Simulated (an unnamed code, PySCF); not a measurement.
What r²SCAN cost for C6H4S

C6H4S (SMILES C#CC(=S)C#CC) has 11 atoms, and is taken here as neutral and with spin multiplicity 1.

Neighbour distances: C–S 1.65 Å, C–C 1.20 to 1.44 Å, C–H 1.05 to 1.09 Å. Single points, run with the unnamed code. Hardware for each run: 2 threads of an Arm Neoverse V1.

Method     Basis                     Energy (hartree)  Wall time  Notes
r²SCAN-D4  def2-SVP (122 functions)  −628.61808        2.5 s      no search from other starts
HF         STO-3G (43 functions)     −619.71844        0.22 s

No cost ratio is given, since the runs differ in settings.

Neighbour distances: C–S 1.65 Å, C–C 1.20 to 1.44 Å, C–H 1.05 to 1.09 Å. TDDFT calculation with polarisability and fields on a grid, run with PySCF 2.14.0 (with in-house routines). Settings: def2-SVPD (179 functions); density fitting; B3LYP (8 singlets and 3 triplets). Result: lowest singlet excitation 1.77 eV, HOMO–LUMO gap 3.00 eV.

The r²SCAN-D4/def2-SVP run was launched with:
    dft run input.yaml --threads 2 --pin off --max-ram 4350MiB --events-out events.jsonl --progress --plain --runs-dir runs

Times are wall-clock times, each measured once on a host shared with other jobs, which makes it rough. The unnamed code was a development build of December 2026, and later builds may differ in speed. Unless noted, its times include a search for a lower state from other starts. The results hold for the settings shown, and need not be converged.
